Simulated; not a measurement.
How long does r²SCAN take for C5H6BFO?

C5H6BFO (SMILES COC1=CC=C(F)B1) has 14 atoms, and is taken here as neutral and with spin multiplicity 1. A run at the r²SCAN-D4/def2-SVP level (142 basis functions) finished in 5.4 s, on 2 threads of an AMD EPYC 7R43 (Zen 3). Every run below took under ten seconds.

Neighbour distances include: C–F 1.36 Å, C–O 1.35 to 1.41 Å, C–C 1.34 to 1.47 Å, B–C 1.55 to 1.60 Å. Single points, run with an electronic-structure code. Each one ran with 2 threads of an AMD EPYC 7R43 (Zen 3).

Method     Basis                     Energy (hartree)  HOMO–LUMO gap (eV)  Wall time  Notes
r²SCAN-D4  def2-SVP (142 functions)  −393.46076        1.13                5.4 s      no search from other starts
HF         STO-3G (46 functions)     −386.69502        –                   0.83 s

No ratio is drawn from the two times, since the runs differ in settings.

The r²SCAN-D4/def2-SVP run was launched with:
    dft run input.yaml --threads 2 --pin off --max-ram 5220MiB --events-out events.jsonl --progress --plain --runs-dir runs

Each time is the wall time of a single run on a host shared with other jobs, which makes it rough. The times of the program are those of a development build of December 2026. Unless noted, its times include a search for a lower state from other starts. Results belong to these settings; their convergence is not shown here.
